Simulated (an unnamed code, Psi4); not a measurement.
CH7BSi2: results and run times by method

CH7BSi2 has 11 atoms, and is taken here with a charge of +1 and with spin multiplicity 2. A run at the MP2/def2-SVPD level (144 basis functions) needed 3.9 s in Psi4, on 1 thread of an Intel Xeon 6975P-C (Granite Rapids).

Neighbour distances include: Si–Si 2.68 Å, B–Si 1.90 Å, B–C 1.59 Å, Si–H 1.48 to 1.49 Å. Single point, run with Psi4 1.11. Settings: def2-SVPD (144 functions); unrestricted; density fitting; density fitting for correlation. MP2 (12 frozen orbitals) took 3.9 s on 1 thread of an Intel Xeon 6975P-C (Granite Rapids). Result: energy −644.33322 hartree, correlation energy −0.40874 hartree.

Another geometry was used too. Neighbour distances include: Si–Si 2.18 Å, B–Si 1.95 Å, B–C 1.57 Å, Si–H 1.42 Å. Single point, run with the unnamed code. Settings: STO-3G (35 functions); unrestricted HF. Result: energy −636.76925 hartree.

The MP2/def2-SVPD run was launched with:
    python run.py

Each time is the wall time of a single run on a shared host, where other jobs can slow it. The results hold for the settings shown, and need not be converged.
